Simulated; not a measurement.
# Timings for C4H2Na: r²SCAN, CCSD(T) and more

C4H2Na (SMILES C#CC#[C][NaH-]) has 7 atoms, and is taken here with a charge of −1 and with spin multiplicity 1. A run at the CCSD(T)/def2-SVPD level (114 basis functions) needed 4.2 s, on 2 threads of an Arm Neoverse V1. Every run below took under ten seconds.

Neighbour distances: Na–C 2.38 Å, C–C 1.22 to 1.37 Å, Na–H 2.02 Å, C–H 1.07 Å. Single points, computed with an electronic-structure code. Each run used 2 threads of an Arm Neoverse V1.

| Method | Basis | Energy (hartree) | Correlation energy (hartree) | HOMO–LUMO gap (eV) | Wall time | Notes |
| --- | --- | --- | --- | --- | --- | --- |
| PBE0 | def2-TZVPD (201 functions) | −315.56210 | – | 3.86 | 5.1 s | also forces |
| MP2 | def2-TZVPPD (217 functions) | −315.21411 | −0.80144 | – | 9.6 s | 5 frozen orbitals |
| CCSD(T) | def2-SVPD (114 functions) | −314.78814 | −0.60429 | – | 4.2 s | 5 frozen orbitals |

No ratio to PBE0/def2-TZVPD is drawn for MP2/def2-TZVPPD or CCSD(T)/def2-SVPD, since the runs differ in settings.

Another geometry was used too. Neighbour distances: Na–C 2.29 Å, C–C 1.21 to 1.36 Å, Na–H 1.65 Å, C–H 1.05 Å. Single point, computed with an electronic-structure code. Settings: def2-SVPD (114 functions); no search from other starts. r²SCAN-D4 took 1.9 s on 2 threads of an Arm Neoverse V1. Result: energy −315.49413 hartree.

The CCSD(T)/def2-SVPD run was launched with `dft run input.yaml --threads 2 --pin off --max-ram 4350MiB --events-out events.jsonl --progress --plain --runs-dir runs`.

Times are wall-clock times, each measured once on a shared host, where other jobs can slow it. The times of the program are those of a development build of December 2026. Unless noted, its times include a search for a lower state from other starts. The results hold for the settings shown, and need not be converged.
